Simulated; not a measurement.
# GeSi3H at 2 levels of theory: results, times and hardware

GeSi3H (SMILES [Si]#[Si][Si]#[GeH]) has 5 atoms, and is taken here as neutral and with spin multiplicity 2. A run at the r²SCAN-D4/def2-SVP level (91 basis functions) needed 7.2 s, on 2 threads of an AMD EPYC 7R43 (Zen 3).

Neighbour distances: Ge–Si 2.29 Å, Si–Si 2.16 to 2.21 Å, Ge–H 1.69 Å. Single points, computed with an electronic-structure code. Settings: unrestricted. Each one ran with 2 threads of an AMD EPYC 7R43 (Zen 3).
- r²SCAN-D4 (def2-SVP, 91 functions; no search from other starts): 7.2 s; energy −2945.31364 hartree
- HF (STO-3G, 46 functions): 11 s; energy −2908.84747 hartree

No ratio is drawn from the two times, since the runs differ in settings. ⟨S²⟩ of the unrestricted determinant reaches 2.09, against 0.75 for a pure spin state.

The r²SCAN-D4/def2-SVP run was launched with `dft run input.yaml --threads 2 --pin off --max-ram 4350MiB --events-out events.jsonl --progress --plain --runs-dir runs`.

Each time is the wall time of a single run on a shared host, where other jobs can slow it. The program was a development build of December 2026, and later builds may differ in speed. Unless noted, its times include a search for a lower state from other starts. Results belong to these settings; their convergence is not shown here.
